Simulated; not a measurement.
# How long does r²SCAN take for CoSn2?

The system is a crystal of composition CoSn2. A relaxation of cell and atoms at the r²SCAN level (3 atoms, 6×6×4 k mesh) finished in 3.2 min, on 1 thread of an Intel Xeon 6975P-C (Granite Rapids). Every run below took under five minutes.

Starting cell: 3 atoms, space group P6/mmm, edges of 3.855, 3.855 and 4.162 Å, angles of 90°, 90° and 120°, 17.86 Å³ per atom. Relaxations of cell and atoms, computed with an electronic-structure code. Further output: populations. Settings: a 6×6×4 k mesh; spin-polarised. Hardware for each run: 1 thread of an Intel Xeon 6975P-C (Granite Rapids).
- PBE (plane waves to 420 eV with PAW): 56 s; relaxed volume 21.82 Å³/atom, no gap, net moment 1.48 μB
- r²SCAN (plane waves to 500 eV with PAW): 3.2 min; relaxed volume 22.07 Å³/atom, no gap, net moment 2.11 μB

No ratio is drawn from the two times, since the runs differ in settings.

The r²SCAN run was launched with `dft run input.yaml --threads 1 --pin off --max-ram 3072MiB --backend cpu --events-out ev --progress --plain --runs-dir out`.

Each time is the wall time of a single run on a shared host, where other jobs can slow it. The times of the program are those of a development build of December 2026. Some runs may not have reached the lowest state. Results belong to these settings; their convergence is not shown here.
